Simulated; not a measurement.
# C4H5BrN2 at 3 levels of theory: results, times and hardware

C4H5BrN2 (SMILES Cc1c[nH]c(Br)n1) has 12 atoms, and is taken here as neutral and with spin multiplicity 1. A run at the CCSD(T)/def2-SVP level (141 basis functions) finished in 59 s, on 2 threads of an Arm Neoverse V2.

Neighbour distances include: C–Br 1.88 Å, C–N 1.31 to 1.39 Å, C–C 1.39 to 1.50 Å, N–H 1.02 Å. Single points, computed with an electronic-structure code. Each one ran with 2 threads of an Arm Neoverse V2.

| Method | Basis | Energy (hartree) | Correlation energy (hartree) | Wall time | Notes |
| --- | --- | --- | --- | --- | --- |
| MP2 | def2-TZVPP (304 functions) | −2837.10820 | −1.32768 | 14 s | 15 frozen orbitals |
| CCSD(T) | def2-SVP (141 functions) | −2836.33583 | −1.16538 | 59 s | 15 frozen orbitals |

No ratio is drawn from the two times, since the runs differ in settings.

Another geometry was used too. Neighbour distances include: C–Br 1.86 Å, C–N 1.30 to 1.37 Å, C–C 1.37 to 1.49 Å, N–H 1.01 Å. Single point, computed with an electronic-structure code. Settings: def2-SVP (141 functions); no search from other starts. r²SCAN-D4 took 3.6 s on 2 threads of an Arm Neoverse V2. Result: energy −2838.43006 hartree, HOMO–LUMO gap 5.22 eV.

The CCSD(T)/def2-SVP run was launched with `dft run input.yaml --threads 2 --pin off --max-ram 5220MiB --events-out events.jsonl --progress --plain --runs-dir runs`.

Times are wall-clock times, each measured once on a shared host, where other jobs can slow it. The times of the program are those of a development build of December 2026. Unless noted, its times include a search for a lower state from other starts. Results belong to these settings; their convergence is not shown here.
